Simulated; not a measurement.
What LDA and CCSD(T) cost for CH9NSi3

CH9NSi3 (SMILES C[Si]1(N)[SiH2][SiH2]1) has 14 atoms, and is taken here as neutral and with spin multiplicity 1. A run at the CCSD(T)/def2-TZVPP level (314 basis functions) needed 20 min, on 4 threads of an Arm Neoverse V1.

Neighbour distances include: Si–Si 2.33 to 2.35 Å, Si–N 1.72 Å, Si–C 1.87 Å, Si–H 1.49 Å. Single points, computed with an electronic-structure code. Each one ran with 4 threads of an Arm Neoverse V1.

Method     Basis                       Energy (hartree)  Correlation energy (hartree)  HOMO–LUMO gap (eV)  Dipole (D)  Wall time  Notes
LDA        def2-TZVPP (314 functions)  −962.47700        –                             3.68                –           2.3 s
BLYP-D4    def2-TZVPP (314 functions)  −966.78084        –                             3.79                –           4.0 s
B97M-V     def2-TZVPP (314 functions)  −966.59744        –                             4.05                –           17 s
r²SCAN-D4  def2-TZVPP (314 functions)  −966.68891        –                             4.09                1.70        8.5 s      also forces
BHLYP-D4   def2-TZVPP (314 functions)  −966.77178        –                             7.46                –           6.5 s
HSE06-D4   def2-TZVPP (314 functions)  −966.32649        –                             4.78                –           6.5 s
PBE0-D4    def2-TZVPP (314 functions)  −966.35284        –                             5.54                –           6.0 s
B2PLYP     def2-TZVPP (314 functions)  −966.36422        –                             –                   –           11 s       17 frozen orbitals
MP2        def2-QZVPP (594 functions)  −965.25851        −0.81247                      –                   –           44 s       17 frozen orbitals
RPA@PBE    def2-TZVPP (314 functions)  −965.69585        −1.34923                      –                   –           9.0 s      17 frozen orbitals
CCSD(T)    def2-TZVPP (314 functions)  −965.27592        −0.86078                      –                   –           20 min     17 frozen orbitals

On like hardware and at like settings, B2PLYP/def2-TZVPP took about 4.8 times as long as LDA/def2-TZVPP, RPA@PBE/def2-TZVPP about 3.9 times and CCSD(T)/def2-TZVPP about 510 times. No ratio to LDA/def2-TZVPP is drawn for r²SCAN-D4/def2-TZVPP or MP2/def2-QZVPP, since the runs differ in settings.

The CCSD(T)/def2-TZVPP run was launched with:
    dft run in.yaml --threads 4 --pin off --events-out ev --progress --plain --max-ram 10444MiB

Each time is the wall time of a single run on a host shared with other jobs, which makes it rough. The times of the program are those of a development build of December 2026. Unless noted, its times include a search for a lower state from other starts. Results belong to these settings; their convergence is not shown here.
